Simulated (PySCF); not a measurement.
# C2H2F2OS: results and run times by method

C2H2F2OS (SMILES FC(F)OC=S) has 8 atoms, and is taken here as neutral and with spin multiplicity 1. An NMR calculation at the PBE0/pcSseg-1 level (119 basis functions) needed 17 s in PySCF, on 1 thread of an Arm Neoverse N1.

Neighbour distances: C–S 1.61 Å, C–F 1.34 Å, C–O 1.34 to 1.38 Å, C–H 1.09 to 1.11 Å. NMR calculations, run with PySCF 2.14.0 (with in-house routines). Settings: pcSseg-1 (119 functions); density fitting. Hardware for each run: 1 thread of an Arm Neoverse N1.
- OPBE: 17 s; mean C shielding 31.5 ppm, mean H shielding 22.81 ppm, HOMO–LUMO gap 3.02 eV
- PBE0 (also field gradients): 17 s; mean C shielding 20.9 ppm, mean H shielding 22.90 ppm, HOMO–LUMO gap 5.15 eV

No ratio is drawn from the two times, since the runs differ in settings.

Times are wall-clock times, each measured once on a shared host, where other jobs can slow it. Results belong to these settings; their convergence is not shown here.
